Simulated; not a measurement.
# Ge63As at 2 levels of theory: results, times and hardware

The system is a supercell of composition Ge63As with a charge of +1 per cell. A run at the HSE06 level (64 atoms, 1×1×1 shifted k mesh) took 62 s, on one NVIDIA GB300 GPU and 8 threads of an Arm Neoverse V2. Every run below took under five minutes.

Cell: 64 atoms, edges of 11.351 Å, angles of 90°, 22.85 Å³ per atom. Single points with forces, populations and analysis of states, run with an electronic-structure code. Settings: a 1×1×1 shifted k mesh; no spin polarisation; symmetry off. Hardware for each run: one NVIDIA GB300 GPU and 8 threads of an Arm Neoverse V2.
- r²SCAN (plane waves to 500 eV with PAW): 7.9 s; gap 0.86 eV, largest force 0.037 eV/Å
- HSE06 (plane waves to 420 eV with PAW): 62 s; largest force 0.058 eV/Å

No ratio is drawn from the two times, since the runs differ in settings. At one k point in this cell, the results of HSE06 may be off.

The HSE06 run was launched with `dft run in.yaml --threads 8 --pin off --max-ram 118750MiB --runs-dir r --events-out ev --progress --plain --backend cuda --devices 0,`.

Times are wall-clock times, each measured once on a host shared with other jobs, which makes it rough. Other jobs may have used the GPU too. The times of the program are those of a development build of December 2026. Gaps lie between the cell's highest filled and lowest empty level on the k mesh. The results hold for the settings shown, and need not be converged.
